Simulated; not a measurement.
# C3H2S: results and run times by method

C3H2S has 6 atoms, and is taken here as neutral and with spin multiplicity 1. A run at the CCSD(T)/def2-TZVPP level (163 basis functions) finished in 24 s, on 2 threads of an Arm Neoverse V1.

Neighbour distances: C–S 1.65 Å, C–C 1.22 to 1.37 Å, S–H 1.35 Å, C–H 1.06 Å. Single points, run with an electronic-structure code. Settings: def2-TZVPP (163 functions). Each run used 2 threads of an Arm Neoverse V1.
- PBE-D4: 1.4 s; energy −513.29715 hartree
- r²SCAN-D4: 3.0 s; energy −513.51314 hartree
- B3LYP-D4: 2.0 s; energy −513.63822 hartree
- PBE0-D4: 2.0 s; energy −513.32651 hartree, HOMO–LUMO gap 3.32 eV
- ωB97M-V: 6.0 s; energy −513.54129 hartree
- CCSD(T) (8 frozen orbitals): 24 s; energy −512.87363 hartree, correlation energy −0.67697 hartree

At the same numerical settings on the same kind of machine, r²SCAN-D4 took about 2.2 times as long as PBE-D4, ωB97M-V about 4.5 times and CCSD(T) about 17 times.

The CCSD(T) run was launched with `dft run in.yaml --threads 2 --pin off --events-out ev --progress --plain --max-ram 4352MiB`.

Times are wall-clock times, each measured once on a host shared with other jobs, which makes it rough. The program was a development build of December 2026, and later builds may differ in speed. Unless noted, its times include a search for a lower state from other starts. Results belong to these settings; their convergence is not shown here.
